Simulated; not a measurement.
# What PBE and MP2 cost for Nb3O5

Nb3O5 has 8 atoms, and is taken here as neutral and with spin multiplicity 4, which need not be its ground state. A run at the MP2/def2-TZVP level (275 basis functions) finished in 13 s, on one NVIDIA H100 GPU and 2 threads of an AMD EPYC 7R13 (Zen 3), building on an earlier run. Every run below took under a minute.

Neighbour distances: Nb–Nb 2.90 to 3.04 Å, Nb–O 1.69 to 1.96 Å. Single points, computed with an electronic-structure code. Settings: unrestricted; no search from other starts.

| Method | Basis | Energy (hartree) | Correlation energy (hartree) | Wall time | Hardware | Notes |
| --- | --- | --- | --- | --- | --- | --- |
| LDA | def2-TZVP (275 functions) | −544.60020 | – | 11 s | 1 × NVIDIA H100 + 2 threads, AMD EPYC 7R13 (Zen 3) | core potential; started from an earlier run |
| PBE-D4 | def2-TZVP (275 functions) | −547.26184 | – | 15 s | 1 × NVIDIA H100 + 2 threads, AMD EPYC 7R13 (Zen 3) | core potential; started from an earlier run |
| r²SCAN-D4 | def2-TZVP (275 functions) | −547.46022 | – | 13 s | 1 × NVIDIA H100 + 2 threads, AMD EPYC 7R13 (Zen 3) | core potential; started from an earlier run |
| HF | STO-3G (106 functions) | −11517.66614 | – | 21 s | 2 threads, AMD EPYC 7R13 (Zen 3) |  |
| BHLYP-D4 | def2-TZVP (275 functions) | −546.96651 | – | 16 s | 1 × NVIDIA H100 + 2 threads, AMD EPYC 7R13 (Zen 3) | core potential; started from an earlier run |
| PBE0-D4 | def2-TZVP (275 functions) | −547.08133 | – | 10 s | 1 × NVIDIA H100 + 2 threads, AMD EPYC 7R13 (Zen 3) | core potential; started from an earlier run |
| MP2 | def2-TZVP (275 functions) | −546.16235 | −2.34721 | 13 s | 1 × NVIDIA H100 + 2 threads, AMD EPYC 7R13 (Zen 3) | 5 frozen orbitals; core potential; started from an earlier run |

No ratio to PBE-D4/def2-TZVP is drawn for the higher levels, because of a start from an earlier run. ⟨S²⟩ of the unrestricted determinant reaches 4.38, against 3.75 for a pure spin state.

The MP2/def2-TZVP run was launched with `dft run in.yaml --threads 2 --pin off --events-out ev --progress --plain --max-ram 32768MiB --backend cuda --devices 0, --max-vram 18GiB`.

Times are wall-clock times, each measured once on a host shared with other jobs, which makes it rough. Other jobs may have used the GPU too. The times of the program are those of a development build of December 2026. Results belong to these settings; their convergence is not shown here.
